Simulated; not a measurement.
# What HF and r²SCAN cost for BSi2H4F2

BSi2H4F2 (SMILES B[SiH+][SiH](F)F) has 9 atoms, and is taken here with a charge of +1 and with spin multiplicity 1. A run at the r²SCAN-D4/def2-SVP level (98 basis functions) took 5.4 s, on 1 thread of an AMD EPYC (Zen 3). Every run below took under ten seconds.

Neighbour distances include: Si–Si 2.38 Å, Si–F 1.59 Å, B–Si 1.94 Å, Si–H 1.44 to 1.47 Å. Single points, run with an electronic-structure code. Each one ran with 1 thread of an AMD EPYC (Zen 3).
- r²SCAN-D4 (def2-SVP, 98 functions; no search from other starts): 5.4 s; energy −805.14631 hartree, HOMO–LUMO gap 3.19 eV
- HF (STO-3G, 37 functions): 0.80 s; energy −793.79118 hartree

No ratio is drawn from the two times, since the runs differ in settings.

The r²SCAN-D4/def2-SVP run was launched with `dft run input.yaml --threads 1 --pin off --max-ram 2610MiB --events-out events.jsonl --progress --plain --runs-dir runs`.

Times are wall-clock times, each measured once on a host shared with other jobs, which makes it rough. The program was a development build of December 2026, and later builds may differ in speed. Unless noted, its times include a search for a lower state from other starts. The results hold for the settings shown, and need not be converged.
